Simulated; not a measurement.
Si5H3: results and run times by method

Si5H3 has 8 atoms, and is taken here with a charge of +1 and with spin multiplicity 3, which need not be its ground state. A run at the PBE0-D4/def2-TZVP level (203 basis functions) took 20 s, on 4 threads of an Arm Neoverse V2. Every run below took under a minute.

Neighbour distances: Si–Si 2.29 to 2.52 Å, Si–H 1.50 to 1.51 Å. Single points, run with an electronic-structure code. Settings: def2-TZVP (203 functions); unrestricted; no search from other starts. Each run used 4 threads of an Arm Neoverse V2.

Method     Energy (hartree)  Wall time  Notes
PBE-D4     −1448.20385       6.0 s      started from an earlier run
r²SCAN-D4  −1448.78469       31 s       started from an earlier run
PBE0-D4    −1448.31844       20 s

No ratio to PBE-D4 is drawn for r²SCAN-D4 or PBE0-D4, because of different settings or a start from an earlier run.

The PBE0-D4 run was launched with:
    dft run in.yaml --threads 4 --pin off --events-out ev --progress --plain --max-ram 4787MiB

Times are wall-clock times, each measured once on a host shared with other jobs, which makes it rough. The program was a development build of December 2026, and later builds may differ in speed. The results hold for the settings shown, and need not be converged.
